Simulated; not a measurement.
# Timings for BN2H7O: r²SCAN and B3LYP

BN2H7O has 11 atoms, and is taken here as neutral and with spin multiplicity 1. A geometry optimisation at the B3LYP/6-31G* level (74 basis functions) took 41 s, on 1 thread of an AMD EPYC 9R45 (Zen 5).

Neighbour distances at the start include: B–O 1.40 Å, B–N 1.41 Å, O–H 0.97 Å, N–H 1.01 to 1.04 Å. No bond of normal length joins BNH4O and NH3, which come within 2.21 Å. Geometry optimisation, run with an electronic-structure code. Settings: 6-31G* (74 functions). B3LYP took 41 s on 1 thread of an AMD EPYC 9R45 (Zen 5). Result: energy −213.87861 hartree, dipole 5.33 D.

Neighbour distances at the start include: B–O 1.37 Å, B–N 1.41 Å, O–H 0.96 Å, N–H 1.01 to 1.04 Å. No bond of normal length joins BNH4O and NH3, which come within 1.87 Å. Geometry optimisation, run with an electronic-structure code. Settings: def2-SVP (91 functions). r²SCAN-D4 took 15 s on 2 threads of an Intel Xeon Platinum 8581C (Emerald Rapids). Result: energy −213.59809 hartree, dipole 1.96 D.

The B3LYP/6-31G* run was launched with `dft run input.yaml --threads 1 --pin off --max-ram 2048MiB --backend cpu --events-out ev --progress --plain --runs-dir out`.

Each time is the wall time of a single run on a shared host, where other jobs can slow it. The program was a development build of December 2026, and later builds may differ in speed. Unless noted, its times include a search for a lower state from other starts. Results belong to these settings; their convergence is not shown here.
